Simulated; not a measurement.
# What PBE and PBE0 cost for Li6Al2

Li6Al2 has 8 atoms, and is taken here as neutral and with spin multiplicity 3, which need not be its ground state. A run at the PBE0-D4/def2-TZVP level (158 basis functions) needed 6.5 s, on 4 threads of an Intel Xeon 6975P-C (Granite Rapids). Every run below took under ten seconds.

Neighbour distances: Al–Al 2.68 Å, Li–Al 2.64 to 2.72 Å, Li–Li 2.79 to 3.00 Å. Single points, run with an electronic-structure code. Settings: def2-TZVP (158 functions); unrestricted; no search from other starts. Hardware for each run: 4 threads of an Intel Xeon 6975P-C (Granite Rapids).
- PBE-D4 (started from an earlier run): 1.8 s; energy −529.61346 hartree
- r²SCAN-D4 (started from an earlier run): 7.5 s; energy −529.92513 hartree
- PBE0-D4: 6.5 s; energy −529.67369 hartree

No ratio to PBE-D4 is drawn for r²SCAN-D4 or PBE0-D4, because of different settings or a start from an earlier run.

The PBE0-D4 run was launched with `dft run in.yaml --threads 4 --pin off --events-out ev --progress --plain --max-ram 3916MiB`.

Times are wall-clock times, each measured once on a shared host, where other jobs can slow it. The times of the program are those of a development build of December 2026. The results hold for the settings shown, and need not be converged.
